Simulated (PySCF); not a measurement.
# What HF and CAM-B3LYP cost for TbNH6S3

TbNH6S3 has 11 atoms, and is taken here with a charge of +1 and with spin multiplicity 1. A run at the CAM-B3LYP level (128 basis functions) finished in 15 s in PySCF, on 2 threads of an Arm Neoverse V1, building on an earlier run.

Neighbour distances: Tb–S 2.45 Å, Tb–N 2.37 Å, S–H 1.36 Å, N–H 1.03 Å. Single points with forces, computed with PySCF 2.14.0. Settings: Tb lcecp-2-SVP with ECP53, S def2-SVP, H def2-SVP, N def2-SVP (128 functions); density fitting; 7 f electrons in the core, outside the multiplicity; started from an earlier run. Each one ran with 2 threads of an Arm Neoverse V1.

| Method | Energy (hartree) | HOMO–LUMO gap (eV) | Wall time |
| --- | --- | --- | --- |
| HF | −1292.91524 | 11.49 | 6.3 s |
| CAM-B3LYP | −1295.76822 | 7.92 | 15 s |

No ratio is drawn from the two times, because of a start from an earlier run.

The CAM-B3LYP run was launched with `OMP_NUM_THREADS=2 python run.py`.

Each time is the wall time of a single run on a host shared with other jobs, which makes it rough. Results belong to these settings; their convergence is not shown here.
